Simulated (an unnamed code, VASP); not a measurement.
# V3Si at 2 levels of theory: results, times and hardware

The system is a crystal of composition V3Si. A run at the PBE0 level (4 atoms, 2×2×2 k mesh) finished in 12 min in VASP, with 1 MPI rank on an Intel Xeon Platinum 8488C (Sapphire Rapids).

Starting cell: 4 atoms, space group Pm-3m, edges of 3.705 Å, angles of 90°, 12.71 Å³ per atom. Relaxation of cell and atoms, computed with the unnamed code. Settings: plane waves to 420 eV with PAW; a 6×6×6 k mesh; no spin polarisation; PBE. Result: relaxed volume 13.18 Å³/atom, no gap.

Another cell: 4 atoms, space group Pm-3m, edges of 4.760 Å, angles of 90°, 26.96 Å³ per atom. Single point, run with VASP 6.6.1. Settings: plane waves to 400 eV with PAW (Si, V_sv); a 2×2×2 k mesh; no spin polarisation. PBE0 took 12 min with 1 MPI rank on an Intel Xeon Platinum 8488C (Sapphire Rapids). Result: no gap, pressure −27.2 GPa.

The time of PBE0 includes a first step with PBE, which took 7.8 s. A busy host probably lengthened the run of PBE0.

Each step of the PBE0 run was launched with `mpirun -np 1 vasp_std > vasp.out`.

Each time is the wall time of a single run on a host shared with other jobs, which makes it rough. The unnamed code was a development build of December 2026. The 2×2×2 mesh is coarse, and a denser one would cost more. Results belong to these settings; their convergence is not shown here.
